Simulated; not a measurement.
# AlNH5Se at 3 levels of theory: results, times and hardware

AlNH5Se (SMILES [NH3+][AlH][SeH]) has 8 atoms, and is taken here with a charge of +1 and with spin multiplicity 1. A run at the CCSD(T)/def2-TZVP level (146 basis functions) needed 19 s, on 2 threads of an Arm Neoverse V2. Every run below took under a minute.

Neighbour distances include: Al–Se 2.27 Å, Al–N 2.01 Å, Se–H 1.48 Å, Al–H 1.56 Å. Single points, computed with an electronic-structure code. Each run used 2 threads of an Arm Neoverse V2.
- PBE0 (def2-TZVPD, 182 functions; also forces): 5.1 s; energy −2701.13300 hartree, HOMO–LUMO gap 5.91 eV
- CCSD(T) (def2-TZVP, 146 functions; 15 frozen orbitals): 19 s; energy −2699.60568 hartree, correlation energy −0.60159 hartree

No cost ratio is given, since the runs differ in settings.

Another geometry was used too. Neighbour distances include: Al–Se 2.26 Å, Al–N 2.05 Å, Se–H 1.46 Å, Al–H 1.52 Å. Single point, run with an electronic-structure code. Settings: def2-SVP (89 functions); no search from other starts. r²SCAN-D4 took 1.3 s on 2 threads of an Arm Neoverse V2. Result: energy −2701.07586 hartree.

The CCSD(T)/def2-TZVP run was launched with `dft run input.yaml --threads 2 --pin off --max-ram 4350MiB --events-out events.jsonl --progress --plain --runs-dir runs`.

Times are wall-clock times, each measured once on a host shared with other jobs, which makes it rough. The program was a development build of December 2026, and later builds may differ in speed. Unless noted, its times include a search for a lower state from other starts. Results belong to these settings; their convergence is not shown here.
